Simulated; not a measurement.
How long does CCSD(T) take for C3H7BN2Si?

C3H7BN2Si (SMILES Bc1cncn1[SiH3]) has 14 atoms, and is taken here as neutral and with spin multiplicity 1. A run at the CCSD(T)/def2-SVP level (137 basis functions) needed 58 s, on 2 threads of an Intel Xeon at 2.5 GHz (Skylake/Cascade Lake).

Neighbour distances include: Si–N 1.79 Å, C–N 1.32 to 1.41 Å, C–C 1.40 Å, B–C 1.51 Å. Single points, run with an electronic-structure code. Each one ran with 2 threads of an Intel Xeon at 2.5 GHz (Skylake/Cascade Lake).

Method   Basis                       Energy (hartree)  Correlation energy (hartree)  Wall time  Notes
MP2      def2-TZVPP (326 functions)  −541.40086        −1.09675                      36 s       11 frozen orbitals
CCSD(T)  def2-SVP (137 functions)    −540.90694        −0.98667                      58 s       11 frozen orbitals

No cost ratio is given, since the runs differ in settings.

Another geometry was used too. Neighbour distances include: Si–N 1.75 Å, C–N 1.31 to 1.40 Å, C–C 1.39 Å, B–C 1.51 Å. Single point, run with an electronic-structure code. Settings: def2-SVP (137 functions); no search from other starts. r²SCAN-D4 took 7.2 s on 2 threads of an Intel Xeon at 2.5 GHz (Skylake/Cascade Lake). Result: energy −541.92306 hartree, HOMO–LUMO gap 4.04 eV.

The CCSD(T)/def2-SVP run was launched with:
    dft run input.yaml --threads 2 --pin off --max-ram 5220MiB --events-out events.jsonl --progress --plain --runs-dir runs

Times are wall-clock times, each measured once on a host shared with other jobs, which makes it rough. The times of the program are those of a development build of December 2026. Unless noted, its times include a search for a lower state from other starts. Results belong to these settings; their convergence is not shown here.
